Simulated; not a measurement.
# What PBE and r²SCAN cost for WCl2

The system is a periodic cell of composition WCl2. A run at the r²SCAN level (6 atoms, 6×10×4 k mesh) took 2.0 min, on 1 thread of an AMD EPYC (Zen 3).

Starting cell: 6 atoms, space group P-1, edges of 3.145, 5.714 and 8.175 Å, angles of 85.6°, 87° and 74.1°, 23.47 Å³ per atom. Relaxation of cell and atoms, computed with an electronic-structure code. Settings: plane waves to 420 eV with PAW; a 10×6×4 k mesh; no spin polarisation. PBE took 9.4 min on 3 threads of an AMD EPYC (Zen 3). Result: relaxed volume 23.12 Å³/atom, no gap.

Another cell: 6 atoms, space group P2_1/m, edges of 5.240, 3.021 and 8.450 Å, angles of 90°, 92.9° and 90°, 22.26 Å³ per atom. Single point with forces and stress, run with an electronic-structure code. Settings: plane waves to 500 eV with PAW; a 6×10×4 k mesh; no spin polarisation. r²SCAN took 2.0 min on 1 thread of an AMD EPYC (Zen 3). Result: no gap, pressure −1.3 GPa, largest force 0.238 eV/Å.

The r²SCAN run was launched with `dft run input.yaml --threads 1 --pin off --max-ram 2560MiB --backend cpu --events-out ev --progress --plain --runs-dir out`.

Each time is the wall time of a single run on a shared host, where other jobs can slow it. The program was a development build of December 2026, and later builds may differ in speed. Results belong to these settings; their convergence is not shown here.
